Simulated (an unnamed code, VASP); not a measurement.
# What r²SCAN cost for Hg2I3Br

The system is a crystal of composition Hg2I3Br. A relaxation of cell and atoms at the r²SCAN+rVV10 level (6 atoms, 8×8×8 k mesh) finished in 7.9 min in the unnamed code, on 2 threads of an Intel Xeon 6975P-C (Granite Rapids).

Starting cell: 6 atoms, space group Imm2, edges of 11.435 Å, angles of 159.8°, 155.3° and 32.1°, 35.94 Å³ per atom. Relaxation of cell and atoms, run with the unnamed code. Settings: plane waves to 500 eV with PAW; an 8×8×8 k mesh; no spin polarisation. r²SCAN+rVV10 took 7.9 min on 2 threads of an Intel Xeon 6975P-C (Granite Rapids). Result: relaxed volume 36.20 Å³/atom, no gap.

Another cell: 6 atoms, space group P1, edges of 10.323, 10.269 and 11.043 Å, angles of 156.4°, 151.3° and 32°, 36.47 Å³ per atom. Single point with forces and stress, computed with VASP 6.6.1. Settings: plane waves to 500 eV with PAW (Br, Hg, I); a 6×6×6 k mesh; no spin polarisation; PBEsol. Result: no gap, pressure 0.1 GPa, largest force 0.015 eV/Å.

The r²SCAN+rVV10 run was launched with `dft run input.yaml --threads 2 --pin off --max-ram 2211MiB --backend cpu --events-out ev --progress --plain --runs-dir out`.

Times are wall-clock times, each measured once on a host shared with other jobs, which makes it rough. The times of the unnamed code are those of a development build of December 2026. The results hold for the settings shown, and need not be converged.
